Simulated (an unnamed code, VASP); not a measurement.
# SrHI: results and run times by method

The system is a crystal of composition SrHI. A run at the G₀W₀@HSE06 level (6 atoms, 4×4×2 k mesh) took 41 s in the unnamed code, on one NVIDIA H100 GPU and 2 threads of an AMD EPYC 7R13 (Zen 3).

Cell: 6 atoms, space group P4/nmm, edges of 4.371, 4.371 and 8.450 Å, angles of 90°, 26.91 Å³ per atom. Single points, run with the unnamed code. Settings: a 4×4×2 k mesh; no spin polarisation.

| Method | Basis | Gap (eV) | Pressure (GPa) | Largest force (eV/Å) | Wall time | Hardware | Notes |
| --- | --- | --- | --- | --- | --- | --- | --- |
| PBE | PAW, 420 eV | 2.21 | 1.2 | 1.762 | 4.6 s | 1 thread, Arm Neoverse V2 | also forces and stress |
| r²SCAN | PAW, 500 eV | 2.64 | 1.1 | 1.838 | 4.1 s | 2 threads, Arm Neoverse V2 | also forces and stress |
| HSE06 | PAW, 420 eV | 3.11 | 0.9 | 1.844 | 24 s | 1 × NVIDIA H100 + 2 threads, AMD EPYC 7R13 (Zen 3) | also forces, stress and bands on a path |
| PBE0 | PAW, 420 eV | 3.81 | 0.9 | 1.848 | 24 s | 1 × NVIDIA H100 + 2 threads, AMD EPYC 7R13 (Zen 3) | also forces, stress and bands on a path |
| G₀W₀@HSE06 | PAW, 420 eV | 4.17 | – | – | 41 s | 1 × NVIDIA H100 + 2 threads, AMD EPYC 7R13 (Zen 3) | 366 empty bands; screening to 100 eV; contour deformation |
| G₀W₀@PBEsol | PAW, 420 eV | 3.78 | – | – | 27 s | 1 × NVIDIA H100 + 2 threads, AMD EPYC 7R13 (Zen 3) | 812 empty bands; screening to 170 eV; contour deformation |

No ratio to PBE is drawn for the higher levels, since the runs differ in hardware and settings. The gap is 0.90 eV wider with HSE06 than with PBE. The 4.17 eV of G₀W₀@HSE06 is a quasiparticle gap; its starting point has 3.11 eV. The forces show that the atoms are well away from equilibrium.

The cell is the same as above. Single points, computed with VASP 6.6.1. Settings: no spin polarisation.

| Method | Basis | k mesh | Gap (eV) | Pressure (GPa) | Largest force (eV/Å) | Notes |
| --- | --- | --- | --- | --- | --- | --- |
| PBE | PAW (H, I, Sr_sv), 500 eV | 5×5×3 | 2.30 | 1.3 | 1.764 | also forces and stress |
| r²SCAN | PAW (H, I, Sr_sv), 550 eV | 6×6×3 | 2.71 | 1.2 | 1.840 | also forces and stress |
| PBE0 | PAW (H, I, Sr_sv), 520 eV | 4×4×2 | 3.82 | 0.9 | 1.847 | PRECFOCK = Fast; also forces, stress and bands on a path |
| G₀W₀@PBEsol | PAW (H_GW, I_GW, Sr_sv_GW), 500 eV | 4×4×2 | 3.77 | – | – | 438 bands; screening to 120 eV; PRECFOCK = Fast |
| evGW₀@PBEsol | PAW (H_GW, I_GW, Sr_sv_GW), 500 eV | 4×4×2 | 4.09 | – | – | 438 bands; screening to 120 eV; 4 iterations; PRECFOCK = Fast |

The 3.77 eV of G₀W₀@PBEsol is a quasiparticle gap; its starting point has 2.09 eV. The forces show that the atoms are well away from equilibrium.

The starting cell is the same as above. Relaxations of cell and atoms, run with the unnamed code. Settings: a 6×6×3 k mesh; no spin polarisation. Hardware for each run: 1 thread of an Intel Xeon at 2.3 GHz.

| Method | Basis | Relaxed volume (Å³/atom) | Gap (eV) | Wall time |
| --- | --- | --- | --- | --- |
| PBE | PAW, 420 eV | 29.55 | 3.85 | 81 s |
| r²SCAN | PAW, 500 eV | 27.32 | 4.06 | 81 s |

No cost ratio is given, since the runs differ in settings.

The r²SCAN (unnamed code, relaxation) run was launched with `dft run input.yaml --threads 1 --pin off --max-ram 3584MiB --backend cpu --events-out ev --progress --plain --runs-dir out`.

Times are wall-clock times, each measured once on a host shared with other jobs, which makes it rough. Other jobs may have used the GPU too. The times of the unnamed code are those of a development build of December 2026. Gaps are read on the k mesh, which can miss the band edges. Results belong to these settings; their convergence is not shown here.
